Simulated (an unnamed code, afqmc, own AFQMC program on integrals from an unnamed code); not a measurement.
# The cost of calculations on MgCl

MgCl has 2 atoms, and is taken here with a charge of −1 and with spin multiplicity 3, which need not be its ground state. A run at the CCSDT(Q)/aug-cc-pVDZ level (54 basis functions) finished in 54 s in the unnamed code, on 1 thread of an Arm Neoverse V1.

Neighbour distances: Mg–Cl 2.30 Å. The geometry need not be a minimum. Single points, computed with the unnamed code. Settings: aug-cc-pVDZ (54 functions); unrestricted.

| Method | Energy (hartree) | Correlation energy (hartree) | Wall time | Hardware | Notes |
| --- | --- | --- | --- | --- | --- |
| PBE | −660.02155 | – | 9.5 s | 1 thread, Arm Neoverse V1 |  |
| r²SCAN | −660.28061 | – | 17 s | 1 thread, AMD EPYC 7R32 (Zen 2) |  |
| HF | −659.18038 | – | 2.3 s | 1 thread, Arm Neoverse V1 |  |
| B3LYP | −660.36951 | – | 18 s | 1 thread, Arm Neoverse V1 |  |
| HSE06 | −660.06688 | – | 17 s | 1 thread, Arm Neoverse V1 |  |
| PBE0 | −660.07979 | – | 15 s | 1 thread, AMD EPYC 7R32 (Zen 2) |  |
| B2PLYP | −660.07527 | – | 28 s | 1 thread, Arm Neoverse V1 | 10 frozen orbitals |
| MP2 | −659.34615 | −0.16577 | 3.6 s | 1 thread, Arm Neoverse V1 | 10 frozen orbitals; also forces |
| RPA@PBE | −659.45627 | −0.28933 | 21 s | 1 thread, Arm Neoverse V1 | 10 frozen orbitals |
| CCSD(T) | −659.36542 | −0.18504 | 15 s | 1 thread, Arm Neoverse V1 | 10 frozen orbitals; also forces |
| CCSDT(Q) | −659.36627 | −0.18588 | 54 s | 1 thread, Arm Neoverse V1 | 10 frozen orbitals |

No ratio to PBE is drawn for the higher levels, because of different hardware or settings or searches for a lower state. The highest filled level lies above zero in at least one run, where the extra charge is then held only by the finite basis. CCSDT(Q) lies 0.85 millihartree below CCSD(T).

The geometry is the same as above. Single point, computed with afqmc (an in-house AFQMC program). Settings: aug-cc-pVDZ (54 functions); unrestricted; 10 correlated electrons; integrals made beforehand. AFQMC/CISD (phaseless, with the CISD trial state; statistical error 0.30 millihartree) result: energy −659.36614 hartree.

The CCSDT(Q) run was launched with `dft run in.yaml --threads 1 --pin off --events-out ev --progress --plain --max-ram 2393MiB`.

Each time is the wall time of a single run on a shared host, where other jobs can slow it. The unnamed code was a development build of December 2026, and later builds may differ in speed. Unless noted, its times include a search for a lower state from other starts. Results belong to these settings; their convergence is not shown here.
